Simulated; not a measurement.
SbOF: results and run times by method

The system is a crystal of composition SbOF. A relaxation of cell and atoms at the r²SCAN level (12 atoms, 3×6×5 k mesh) needed 4.7 min, on 2 threads of an Arm Neoverse V1, building on an earlier run.

Starting cell: 12 atoms, space group Pnma, edges of 8.858, 4.092 and 5.474 Å, angles of 90°, 16.53 Å³ per atom. Relaxation of cell and atoms, computed with an electronic-structure code. Further output: DOS, Bader charges, populations and fields on a grid. Settings: plane waves to 500 eV with PAW; a 3×6×5 k mesh; no spin polarisation; started from an earlier run. r²SCAN took 4.7 min on 2 threads of an Arm Neoverse V1. Result: relaxed volume 16.91 Å³/atom, gap 3.66 eV.

Starting cell: 12 atoms, space group Pnma, edges of 8.873, 4.099 and 5.483 Å, angles of 90°, 16.62 Å³ per atom. Relaxation of cell and atoms, computed with an electronic-structure code. Settings: plane waves to 420 eV with PAW; a 2×4×4 k mesh; no spin polarisation. PBE took 3.0 min on 1 thread of an Arm Neoverse V1. Result: relaxed volume 18.08 Å³/atom, gap 3.37 eV.

The r²SCAN run was launched with:
    dft run input.yaml --threads 2 --pin off --max-ram 3584MiB --backend cpu --events-out ev --progress --plain --runs-dir out

Each time is the wall time of a single run on a shared host, where other jobs can slow it. The program was a development build of December 2026, and later builds may differ in speed. Gaps are read on the k mesh, which can miss the band edges. Results belong to these settings; their convergence is not shown here.
